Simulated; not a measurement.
# The cost of calculations on BGeSiH7

BGeSiH7 (SMILES B.[SiH2]=[GeH2]) has 10 atoms, and is taken here as neutral and with spin multiplicity 1. A run at the r²SCAN-D4/def2-SVP level (99 basis functions) finished in 1.0 s, on 2 threads of an Intel Xeon 6975P-C (Granite Rapids). Every run below took under ten seconds.

Neighbour distances: Ge–Si 2.33 Å, Ge–H 1.59 to 1.61 Å, Si–H 1.49 to 1.51 Å, B–H 1.17 Å. No bond of normal length joins BH3 and GeSiH4, which come within 1.57 Å. Single points, run with an electronic-structure code. Hardware for each run: 2 threads of an Intel Xeon 6975P-C (Granite Rapids).

| Method | Basis | Energy (hartree) | HOMO–LUMO gap (eV) | Wall time | Notes |
| --- | --- | --- | --- | --- | --- |
| r²SCAN-D4 | def2-SVP (99 functions) | −2394.98804 | 2.22 | 1.0 s | no search from other starts |
| HF | STO-3G (39 functions) | −2365.61442 | – | 0.14 s |  |

No ratio is drawn from the two times, since the runs differ in settings.

The r²SCAN-D4/def2-SVP run was launched with `dft run input.yaml --threads 2 --pin off --max-ram 4350MiB --events-out events.jsonl --progress --plain --runs-dir runs`.

Each time is the wall time of a single run on a host shared with other jobs, which makes it rough. The program was a development build of December 2026, and later builds may differ in speed. Unless noted, its times include a search for a lower state from other starts. The results hold for the settings shown, and need not be converged.
